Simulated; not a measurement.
# What r²SCAN and PBE0 cost for C2H4ClN

C2H4ClN (SMILES NC=CCl) has 8 atoms, and is taken here as neutral and with spin multiplicity 3, which need not be its ground state. A run at the PBE0/def2-TZVPD level (193 basis functions) took 12 s, on 2 threads of an Arm Neoverse V1.

Neighbour distances include: C–Cl 1.75 Å, C–N 1.38 Å, C–C 1.34 Å, N–H 1.01 to 1.02 Å. Single point, run with an electronic-structure code. Settings: def2-TZVPD (193 functions); unrestricted. PBE0 took 12 s on 2 threads of an Arm Neoverse V1. Result: energy −593.16759 hartree.

Another geometry was used too. Neighbour distances include: C–Cl 1.74 Å, C–N 1.37 Å, C–C 1.33 Å, N–H 1.01 Å. Single point, run with an electronic-structure code. Settings: def2-SVP (80 functions); unrestricted; no search from other starts. r²SCAN-D4 took 2.4 s on 2 threads of an Arm Neoverse V1. Result: energy −593.05411 hartree.

The PBE0/def2-TZVPD run was launched with `dft run input.yaml --threads 2 --pin off --max-ram 5220MiB --events-out events.jsonl --progress --plain --runs-dir runs`.

Times are wall-clock times, each measured once on a host shared with other jobs, which makes it rough. The program was a development build of December 2026, and later builds may differ in speed. Unless noted, its times include a search for a lower state from other starts. Results belong to these settings; their convergence is not shown here.
